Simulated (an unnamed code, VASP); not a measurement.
In15AlAsP15: results and run times by method

The system is an interface cell of composition In15AlAsP15. A run at the HSE06 level (32 atoms, 4×3×1 k mesh) finished in 25 s in the unnamed code, on one NVIDIA GB200 GPU and 8 threads of an Arm Neoverse V2.

Cell: 32 atoms, edges of 4.012, 5.674 and 34.021 Å, angles of 90°. Single points with forces, populations and analysis of states, computed with the unnamed code. Settings: a 4×3×1 k mesh; no spin polarisation. Hardware for each run: one NVIDIA GB200 GPU and 8 threads of an Arm Neoverse V2.

Method  Basis        Gap (eV)  Largest force (eV/Å)  Wall time
r²SCAN  PAW, 500 eV  1.15      0.085                 3.6 s
HSE06   PAW, 420 eV  1.51      0.044                 25 s

No ratio is drawn from the two times, since the runs differ in settings.

The cell is the same as above. Single point with forces, stress and fields on a grid, run with VASP 6.6.1. Settings: plane waves to 400 eV with PAW (Al, As, In_d, P); a 6×4×1 k mesh; no spin polarisation; PBEsol. Result: gap 0.61 eV, largest force 0.021 eV/Å.

The HSE06 run was launched with:
    dft run in.yaml --threads 8 --pin off --max-ram 118750MiB --runs-dir r --events-out ev --progress --plain --backend cuda --devices 0, --max-vram 170GiB

Times are wall-clock times, each measured once on a shared host, where other jobs can slow it. Other jobs may have used the GPU too. The times of the unnamed code are those of a development build of December 2026. Gaps lie between the cell's highest filled and lowest empty level on the k mesh. The results hold for the settings shown, and need not be converged.
